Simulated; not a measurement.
# What r²SCAN and PBE0 cost for BPNH7O

BPNH7O (SMILES [NH3+][BH2-]OP) has 11 atoms, and is taken here as neutral and with spin multiplicity 3, which need not be its ground state. A run at the PBE0/def2-TZVPD level (220 basis functions) needed 11 s, on 2 threads of an Arm Neoverse V2. Every run below took under a minute.

Neighbour distances include: P–O 1.66 Å, B–O 1.45 Å, B–N 1.68 Å, P–H 1.43 to 1.44 Å. Single point, run with an electronic-structure code. Settings: def2-TZVPD (220 functions); unrestricted. PBE0 took 11 s on 2 threads of an Arm Neoverse V2. Result: energy −500.04495 hartree.

Another geometry was used too. Neighbour distances include: P–O 1.61 Å, B–O 1.45 Å, B–N 1.67 Å, P–H 1.40 to 1.42 Å. Single point, computed with an electronic-structure code. Settings: def2-SVP (95 functions); unrestricted; no search from other starts. r²SCAN-D4 took 2.5 s on 2 threads of an Arm Neoverse V2. Result: energy −499.91625 hartree.

The PBE0/def2-TZVPD run was launched with `dft run input.yaml --threads 2 --pin off --max-ram 4350MiB --events-out events.jsonl --progress --plain --runs-dir runs`.

Times are wall-clock times, each measured once on a host shared with other jobs, which makes it rough. The program was a development build of December 2026, and later builds may differ in speed. Unless noted, its times include a search for a lower state from other starts. Results belong to these settings; their convergence is not shown here.
